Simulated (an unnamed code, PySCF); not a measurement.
# C6H6F2O: results and run times by method

C6H6F2O (SMILES FCC1=CC(F)C=CO1) has 15 atoms, and is taken here as neutral and with spin multiplicity 1. A run at the CCSD(T)/def2-SVP level (156 basis functions) took 74 s in the unnamed code, on 4 threads of an Arm Neoverse V1.

Neighbour distances: C–F 1.36 to 1.41 Å, C–O 1.36 Å, C–C 1.33 to 1.50 Å, C–H 1.08 to 1.10 Å. TDDFT calculations with polarisability, computed with PySCF 2.14.0 (with in-house routines). Settings: density fitting.

| Method | Basis | Lowest singlet excitation (eV) | HOMO–LUMO gap (eV) | Notes |
| --- | --- | --- | --- | --- |
| KT3 | MINI (51 functions) | 5.03 | 4.76 | 3 singlets and 2 triplets |
| B3LYP | 3-21G (93 functions) | 6.18 | 6.61 | 6 singlets; Tamm–Dancoff |
| PBE0 | def2-SVPD (237 functions) | 5.93 | 6.98 | 6 singlets and 2 triplets |

No ratio to KT3/MINI is drawn for B3LYP/3-21G or PBE0/def2-SVPD, since the runs differ in hardware and settings.

Another geometry was used too. Neighbour distances: C–F 1.36 to 1.40 Å, C–O 1.35 to 1.36 Å, C–C 1.34 to 1.50 Å, C–H 1.09 to 1.10 Å. Single points, run with the unnamed code. Each one ran with 4 threads of an Arm Neoverse V1.

| Method | Basis | Energy (hartree) | Correlation energy (hartree) | Wall time | Notes |
| --- | --- | --- | --- | --- | --- |
| MP2 | def2-TZVPP (363 functions) | −506.27505 | −1.67555 | 13 s | 9 frozen orbitals |
| CCSD(T) | def2-SVP (156 functions) | −505.42668 | −1.42445 | 74 s | 9 frozen orbitals |

No cost ratio is given, since the runs differ in settings.

Neighbour distances: C–F 1.36 to 1.41 Å, C–O 1.36 Å, C–C 1.33 to 1.50 Å, C–H 1.08 to 1.10 Å. Single point, computed with the unnamed code. Settings: def2-SVP (156 functions); no search from other starts. r²SCAN-D4 took 2.5 s on 4 threads of an Arm Neoverse V1. Result: energy −506.46910 hartree.

The CCSD(T)/def2-SVP run was launched with `dft run input.yaml --threads 4 --pin off --max-ram 7830MiB --events-out events.jsonl --progress --plain --runs-dir runs`.

Times are wall-clock times, each measured once on a host shared with other jobs, which makes it rough. The times of the unnamed code are those of a development build of December 2026. Unless noted, its times include a search for a lower state from other starts. Results belong to these settings; their convergence is not shown here.
